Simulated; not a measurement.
# The cost of calculations on CHBBr

CHBBr has 4 atoms, and is taken here as neutral and with spin multiplicity 2. A run at the CCSD(T)/def2-TZVPP level (124 basis functions) finished in 38 s, on 2 threads of an Arm Neoverse V2. Every run below took under a minute.

Neighbour distances: C–Br 2.15 Å, B–Br 2.00 Å, B–C 1.47 Å, B–H 1.18 Å. Single points, run with an electronic-structure code. Settings: def2-TZVPP (124 functions); unrestricted. Hardware for each run: 2 threads of an Arm Neoverse V2.
- PBE-D4: 2.7 s; energy −2637.10061 hartree
- r²SCAN-D4: 7.0 s; energy −2637.52089 hartree
- B3LYP-D4: 3.1 s; energy −2637.61265 hartree
- PBE0-D4: 2.9 s; energy −2637.19354 hartree
- ωB97M-V: 12 s; energy −2637.40389 hartree
- CCSD(T) (11 frozen orbitals): 38 s; energy −2635.96591 hartree, correlation energy −0.53838 hartree

No ratio to PBE-D4 is drawn for the higher levels, because of different settings or searches for a lower state.

The CCSD(T) run was launched with `dft run in.yaml --threads 2 --pin off --events-out ev --progress --plain --max-ram 4352MiB`.

Each time is the wall time of a single run on a host shared with other jobs, which makes it rough. The program was a development build of December 2026, and later builds may differ in speed. Unless noted, its times include a search for a lower state from other starts. Results belong to these settings; their convergence is not shown here.
